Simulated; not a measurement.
# Timings for CdZnS2: PBE and r²SCAN

The system is a crystal of composition CdZnS2. A run at the r²SCAN level (8 atoms, 12×12×2 k mesh) finished in 24 s, on 4 threads of an Arm Neoverse V2, building on an earlier run. Every run below took under a minute.

Cell: 8 atoms, space group P6_3mc, edges of 4.008, 4.008 and 13.227 Å, angles of 90°, 90° and 120°, 23.00 Å³ per atom. Single points, computed with an electronic-structure code. Settings: no spin polarisation. Each one ran with 4 threads of an Arm Neoverse V2.
- PBE (plane waves to 420 eV with PAW; 6×6×2 mesh; also forces and stress): 2.2 s; gap 1.31 eV, pressure 0.0 GPa
- r²SCAN (plane waves to 500 eV with PAW; 12×12×2 mesh; started from an earlier run; also analysis of states): 24 s; gap 1.79 eV

No ratio is drawn from the two times, since the runs differ in settings.

The r²SCAN run was launched with `dft run input.yaml --threads 4 --pin off --max-ram 8192MiB --backend cpu --events-out ev --progress --plain --runs-dir out`.

Each time is the wall time of a single run on a host shared with other jobs, which makes it rough. The program was a development build of December 2026, and later builds may differ in speed. Gaps are read on the k mesh, which can miss the band edges. The results hold for the settings shown, and need not be converged.
